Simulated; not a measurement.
What PBE and HSE06 cost for Al32C3H6O49

The system is a slab of composition Al32C3H6O49. A run at the HSE06-D3(BJ) level (90 atoms, 1×1×1 k mesh) needed 8.7 s, on one NVIDIA H100 GPU and 4 threads of an AMD EPYC 7R13 (Zen 3). Every run below took under ten seconds.

Cell: 90 atoms, edges of 9.518, 9.518 and 23.672 Å, angles of 90°, 90° and 120°. Single points, run with an electronic-structure code. Settings: a 1×1×1 k mesh; no spin polarisation. Each one ran with one NVIDIA H100 GPU and 4 threads of an AMD EPYC 7R13 (Zen 3).

Method        Basis        Gap (eV)  Largest force (eV/Å)  Wall time  Notes
LDA           PAW, 420 eV  0.49      7.018                 2.1 s      also forces
PBE           PAW, 420 eV  0.45      6.451                 2.5 s      also forces
r²SCAN        PAW, 500 eV  0.76      7.258                 4.5 s      also forces
HSE06-D3(BJ)  PAW, 420 eV  1.57      –                     8.7 s

No ratio to PBE is drawn for r²SCAN or HSE06-D3(BJ), since the runs differ in settings. The gap is 1.12 eV wider with HSE06-D3(BJ) than with PBE. The forces show that the atoms are well away from equilibrium.

Each time is the wall time of a single run on a host shared with other jobs, which makes it rough. Other jobs may have used the GPU too. The times of the program are those of a development build of December 2026. Gaps lie between the cell's highest filled and lowest empty level on the k mesh. The 1×1×1 mesh is coarse, and a denser one would cost more. Results belong to these settings; their convergence is not shown here.
